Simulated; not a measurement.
# C2H8BGa: results and run times by method

C2H8BGa (SMILES C[BH2-][Ga+][CH3]) has 12 atoms, and is taken here as neutral and with spin multiplicity 1. A run at the CCSD(T)/def2-SVP level (114 basis functions) took 11 s, on 2 threads of an Arm Neoverse V2. Every run below took under a minute.

Neighbour distances include: Ga–C 2.00 Å, Ga–B 2.06 Å, B–C 1.59 Å, C–H 1.10 to 1.11 Å. Single points, run with an electronic-structure code. Each one ran with 2 threads of an Arm Neoverse V2.
- MP2 (def2-TZVPP, 253 functions; 12 frozen orbitals): 5.4 s; energy −2029.03636 hartree, correlation energy −0.70961 hartree
- CCSD(T) (def2-SVP, 114 functions; 12 frozen orbitals): 11 s; energy −2028.63670 hartree, correlation energy −0.67304 hartree

No ratio is drawn from the two times, since the runs differ in settings.

Another geometry was used too. Neighbour distances include: Ga–C 2.14 Å, Ga–B 2.29 Å, B–C 1.61 Å, C–H 1.09 to 1.10 Å. Single point, computed with an electronic-structure code. Settings: def2-SVP (114 functions); no search from other starts. r²SCAN-D4 took 1.8 s on 2 threads of an Arm Neoverse V2. Result: energy −2030.28888 hartree.

The CCSD(T)/def2-SVP run was launched with `dft run input.yaml --threads 2 --pin off --max-ram 4350MiB --events-out events.jsonl --progress --plain --runs-dir runs`.

Times are wall-clock times, each measured once on a shared host, where other jobs can slow it. The program was a development build of December 2026, and later builds may differ in speed. Unless noted, its times include a search for a lower state from other starts. The results hold for the settings shown, and need not be converged.
